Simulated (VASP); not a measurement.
LiSb3 at 4 levels of theory: results, times and hardware

The system is a crystal of composition LiSb3. A run at the r²SCANh level (4 atoms, 3×3×3 k mesh) finished in 8.6 min in VASP, with 1 MPI rank on an AMD EPYC 7R13 (Zen 3). Every run below took under ten minutes.

Cell: 4 atoms, space group Pm-3m, edges of 4.681 Å, angles of 90°, 25.64 Å³ per atom. Single points, computed with VASP 6.6.1. Settings: a 3×3×3 k mesh; no spin polarisation.

Method   Basis                    Gap (eV)  Pressure (GPa)  Wall time  Hardware
PBE      PAW (Li_sv, Sb), 750 eV  none      0.1             18 s       1 MPI rank, Intel Xeon 6975P-C (Granite Rapids)
r²SCAN   PAW (Li_sv, Sb), 830 eV  none      −0.4            71 s       1 MPI rank, AMD EPYC (Zen 5)
r²SCANh  PAW (Li_sv, Sb), 720 eV  none      −1.1            8.6 min    1 MPI rank, AMD EPYC 7R13 (Zen 3)

No ratio to PBE is drawn for r²SCAN or r²SCANh, since the runs differ in hardware and settings. The times of r²SCAN and r²SCANh include a first step with PBE, which took 13 s and 9.8 s.

The starting cell is the same as above. Relaxation of cell and atoms, computed with VASP 6.6.1. Settings: plane waves to 830 eV with PAW (Li_sv, Sb); a 4×4×4 k mesh; no spin polarisation. r²SCAN-D4 took 4.8 min with 1 MPI rank on an Intel Xeon. Result: relaxed volume 25.00 Å³/atom, no gap.

The time of r²SCAN-D4 includes a first relaxation with PBE, which took 35 s.

Each step of the r²SCANh run was launched with:
    mpirun -np 1 vasp_std > vasp.out

Times are wall-clock times, each measured once on a host shared with other jobs, which makes it rough. Results belong to these settings; their convergence is not shown here.
